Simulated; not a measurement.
# The cost of calculations on CuNH2

CuNH2 has 4 atoms, and is taken here with a charge of +1 and with spin multiplicity 4, which need not be its ground state. A run at the CCSDT(Q)/def2-SVP level (55 basis functions) took 9.5 s, on one NVIDIA H100 GPU and 2 threads of an AMD EPYC 7R13 (Zen 3). Every run below took under a minute.

Neighbour distances: Cu–N 1.84 Å, N–H 1.02 Å. Single points, computed with an electronic-structure code. Settings: def2-SVP (55 functions); unrestricted.

| Method | Energy (hartree) | Correlation energy (hartree) | Wall time | Hardware | Notes |
| --- | --- | --- | --- | --- | --- |
| PBE | −1695.43090 | – | 9.5 s | 1 thread, AMD EPYC 7R13 (Zen 3) |  |
| r²SCAN | −1695.71920 | – | 11 s | 1 thread, AMD EPYC 7R13 (Zen 3) | also forces |
| HF | −1693.98063 | – | 2.2 s | 1 thread, AMD EPYC 7R13 (Zen 3) |  |
| B3LYP | −1695.80476 | – | 2.7 s | 1 thread, AMD EPYC 7R13 (Zen 3) |  |
| PBE0 | −1695.45487 | – | 3.0 s | 1 thread, AMD EPYC 7R13 (Zen 3) | also forces |
| r²SCAN0 | −1695.67795 | – | 6.0 s | 1 thread, AMD EPYC 7R13 (Zen 3) |  |
| B2PLYP | −1695.36509 | – | 4.5 s | 1 thread, AMD EPYC 7R13 (Zen 3) | 10 frozen orbitals |
| RPA@PBE | −1694.48752 | −0.59099 | 12 s | 1 thread, AMD EPYC 7R13 (Zen 3) | 10 frozen orbitals |
| CCSD(T) | −1694.34110 | −0.36047 | 22 s | 1 thread, AMD EPYC 7R13 (Zen 3) | 10 frozen orbitals; also forces |
| CCSDT(Q) | −1694.34091 | −0.36027 | 9.5 s | 1 × NVIDIA H100 + 2 threads, AMD EPYC 7R13 (Zen 3) | 10 frozen orbitals |

No ratio to PBE is drawn for the higher levels, because of different hardware or settings or searches for a lower state. CCSDT(Q) lies 0.19 millihartree above CCSD(T).

The CCSDT(Q) run was launched with `dft run in.yaml --threads 2 --pin off --events-out ev --progress --plain --max-ram 16896MiB --backend cuda --devices 0, --max-vram 18GiB`.

Each time is the wall time of a single run on a host shared with other jobs, which makes it rough. Other jobs may have used the GPU too. The program was a development build of December 2026, and later builds may differ in speed. Unless noted, its times include a search for a lower state from other starts. Results belong to these settings; their convergence is not shown here.
